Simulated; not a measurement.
What PBE and RPA@PBE cost for CrS2

CrS2 has 3 atoms, and is taken here with a charge of −1 and with spin multiplicity 2. A run at the RPA@PBE/def2-TZVPD level (140 basis functions) needed 2.6 s, on 4 threads of an Intel Xeon 6975P-C (Granite Rapids), building on an earlier run. Every run below took under a minute.

Neighbour distances: Cr–S 2.07 Å. Single points, computed with an electronic-structure code. Settings: unrestricted; no search from other starts. Hardware for each run: 4 threads of an Intel Xeon 6975P-C (Granite Rapids).

Method     Basis                       Energy (hartree)  Correlation energy (hartree)  Wall time  Notes
BLYP-D4    def2-TZVPD (140 functions)  −1841.05620       –                             2.3 s      started from an earlier run
PBE-D4     def2-TZVPD (140 functions)  −1840.43639       –                             2.4 s      started from an earlier run; also forces
r²SCAN-D4  def2-TZVPD (140 functions)  −1840.91387       –                             6.0 s      started from an earlier run
HF         6-31G (53 functions)        −1838.20201       –                             1.1 s
B3LYP-D4   def2-TZVPD (140 functions)  −1841.03771       –                             4.4 s      started from an earlier run
HSE06-D4   def2-TZVPD (140 functions)  −1840.45498       –                             4.6 s      started from an earlier run
ωB97M-V    def2-TZVPD (140 functions)  −1840.84231       –                             15 s       started from an earlier run
MP2        def2-TZVPD (140 functions)  −1839.12748       −0.72265                      3.5 s      15 frozen orbitals; started from an earlier run
RPA@PBE    def2-TZVPD (140 functions)  −1839.56225       −1.29497                      2.6 s      15 frozen orbitals; started from an earlier run

No ratio to PBE-D4/def2-TZVPD is drawn for the higher levels, since the runs differ in settings. ⟨S²⟩ of the unrestricted determinant reaches 2.54, against 0.75 for a pure spin state.

The RPA@PBE/def2-TZVPD run was launched with:
    dft run in.yaml --threads 4 --pin off --events-out ev --progress --plain --max-ram 3916MiB

Each time is the wall time of a single run on a shared host, where other jobs can slow it. The times of the program are those of a development build of December 2026. Results belong to these settings; their convergence is not shown here.
